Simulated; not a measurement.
Timings for C4H5BS2: r²SCAN, CCSD(T) and more

C4H5BS2 (SMILES Bc1cc(S)cs1) has 12 atoms, and is taken here as neutral and with spin multiplicity 1. A run at the CCSD(T)/def2-SVP level (131 basis functions) finished in 35 s, on 2 threads of an Intel Xeon Platinum 8259CL (Cascade Lake). Every run below took under a minute.

Neighbour distances include: C–S 1.71 to 1.78 Å, C–C 1.39 to 1.42 Å, B–C 1.52 Å, S–H 1.35 Å. Single points, run with an electronic-structure code. Hardware for each run: 2 threads of an Intel Xeon Platinum 8259CL (Cascade Lake).

Method   Basis                       Energy (hartree)  Correlation energy (hartree)  Wall time  Notes
MP2      def2-TZVPP (309 functions)  −975.27042        −1.08212                      27 s       15 frozen orbitals
CCSD(T)  def2-SVP (131 functions)    −974.67315        −0.96112                      35 s       15 frozen orbitals

No cost ratio is given, since the runs differ in settings.

Another geometry was used too. Neighbour distances include: C–S 1.71 to 1.76 Å, C–C 1.37 to 1.41 Å, B–C 1.52 Å, S–H 1.33 Å. Single point, run with an electronic-structure code. Settings: def2-SVP (131 functions); no search from other starts. r²SCAN-D4 took 2.8 s on 2 threads of an Intel Xeon Platinum 8259CL (Cascade Lake). Result: energy −976.10126 hartree, HOMO–LUMO gap 2.87 eV.

The CCSD(T)/def2-SVP run was launched with:
    dft run input.yaml --threads 2 --pin off --max-ram 5220MiB --events-out events.jsonl --progress --plain --runs-dir runs

Times are wall-clock times, each measured once on a host shared with other jobs, which makes it rough. The times of the program are those of a development build of December 2026. Unless noted, its times include a search for a lower state from other starts. Results belong to these settings; their convergence is not shown here.
